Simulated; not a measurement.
# How long does CCSD(T) take for C2H3BF?

C2H3BF has 7 atoms, and is taken here with a charge of +1 and with spin multiplicity 1. A run at the CCSD(T)/def2-TZVPP level (166 basis functions) took 27 s, on 2 threads of an Arm Neoverse V2.

Neighbour distances: C–F 1.27 Å, B–C 1.40 to 1.47 Å, C–H 1.09 Å. Single points, computed with an electronic-structure code. Settings: def2-TZVPP (166 functions). Each one ran with 2 threads of an Arm Neoverse V2.
- PBE-D4: 1.3 s; energy −202.14726 hartree
- r²SCAN-D4: 2.6 s; energy −202.27423 hartree
- B3LYP-D4: 1.8 s; energy −202.39343 hartree
- PBE0-D4: 1.6 s; energy −202.14839 hartree, HOMO–LUMO gap 4.02 eV
- ωB97M-V: 5.5 s; energy −202.29949 hartree
- CCSD(T) (4 frozen orbitals): 27 s; energy −201.97947 hartree, correlation energy −0.68670 hartree

On like hardware and at like settings, r²SCAN-D4 took about 2.0 times as long as PBE-D4, ωB97M-V about 4.2 times and CCSD(T) about 20 times.

The CCSD(T) run was launched with `dft run in.yaml --threads 2 --pin off --events-out ev --progress --plain --max-ram 4352MiB`.

Each time is the wall time of a single run on a host shared with other jobs, which makes it rough. The times of the program are those of a development build of December 2026. Unless noted, its times include a search for a lower state from other starts. Results belong to these settings; their convergence is not shown here.
